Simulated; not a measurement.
# CH7LiN2Si at 4 levels of theory: results, times and hardware

CH7LiN2Si has 12 atoms, and is taken here as neutral and with spin multiplicity 1. A run at the CCSD(T)/def2-SVP level (104 basis functions) finished in 7.8 s, on 2 threads of an Arm Neoverse V1.

Neighbour distances include: Si–N 1.69 to 1.84 Å, Si–C 1.89 Å, Li–Si 2.51 Å, Li–N 1.79 to 2.02 Å. Single points, run with an electronic-structure code. Each run used 2 threads of an Arm Neoverse V1.

| Method | Basis | Energy (hartree) | Correlation energy (hartree) | HOMO–LUMO gap (eV) | Dipole (D) | Wall time | Notes |
| --- | --- | --- | --- | --- | --- | --- | --- |
| PBE0 | def2-TZVPD (234 functions) | −448.69335 | – | 5.02 | 3.83 | 8.4 s | also forces |
| MP2 | def2-TZVPP (252 functions) | −448.18365 | −0.78408 | – | – | 5.4 s | 8 frozen orbitals |
| CCSD(T) | def2-SVP (104 functions) | −447.77591 | −0.66694 | – | – | 7.8 s | 8 frozen orbitals |

No ratio to PBE0/def2-TZVPD is drawn for MP2/def2-TZVPP or CCSD(T)/def2-SVP, since the runs differ in settings.

Another geometry was used too. Neighbour distances include: Si–N 1.68 to 1.80 Å, Si–C 1.90 Å, Li–Si 2.61 Å, Li–N 1.82 to 2.12 Å. Single point, computed with an electronic-structure code. Settings: def2-SVP (104 functions); no search from other starts. r²SCAN-D4 took 2.2 s on 2 threads of an Arm Neoverse V1. Result: energy −448.60406 hartree.

The CCSD(T)/def2-SVP run was launched with `dft run input.yaml --threads 2 --pin off --max-ram 4350MiB --events-out events.jsonl --progress --plain --runs-dir runs`.

Each time is the wall time of a single run on a shared host, where other jobs can slow it. The program was a development build of December 2026, and later builds may differ in speed. Unless noted, its times include a search for a lower state from other starts. Results belong to these settings; their convergence is not shown here.
